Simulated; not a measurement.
# The cost of calculations on C2H2FLi2O

C2H2FLi2O has 8 atoms, and is taken here as neutral and with spin multiplicity 2. A run at the CCSD(T)/def2-SVP level (84 basis functions) needed 13 s, on 2 threads of an Intel Xeon Platinum 8375C (Ice Lake). Every run below took under a minute.

Neighbour distances include: C–O 1.27 Å, C–C 1.41 Å, Li–F 1.68 to 1.69 Å, Li–O 1.83 Å. Single points, run with an electronic-structure code. Settings: unrestricted. Hardware for each run: 2 threads of an Intel Xeon Platinum 8375C (Ice Lake).

| Method | Basis | Energy (hartree) | Correlation energy (hartree) | Wall time | Notes |
| --- | --- | --- | --- | --- | --- |
| MP2 | def2-TZVPP (190 functions) | −267.17388 | −0.86922 | 4.8 s | 4 frozen orbitals |
| CCSD(T) | def2-SVP (84 functions) | −266.67098 | −0.67600 | 13 s | 4 frozen orbitals |

No ratio is drawn from the two times, since the runs differ in settings.

Another geometry was used too. Neighbour distances include: C–O 1.27 Å, C–C 1.35 Å, Li–F 1.66 to 1.68 Å, Li–O 1.71 Å. Single point, run with an electronic-structure code. Settings: def2-SVP (84 functions); unrestricted; no search from other starts. r²SCAN-D4 took 1.6 s on 2 threads of an Intel Xeon Platinum 8375C (Ice Lake). Result: energy −267.26843 hartree.

The CCSD(T)/def2-SVP run was launched with `dft run input.yaml --threads 2 --pin off --max-ram 4350MiB --events-out events.jsonl --progress --plain --runs-dir runs`.

Each time is the wall time of a single run on a host shared with other jobs, which makes it rough. The times of the program are those of a development build of December 2026. Unless noted, its times include a search for a lower state from other starts. The results hold for the settings shown, and need not be converged.
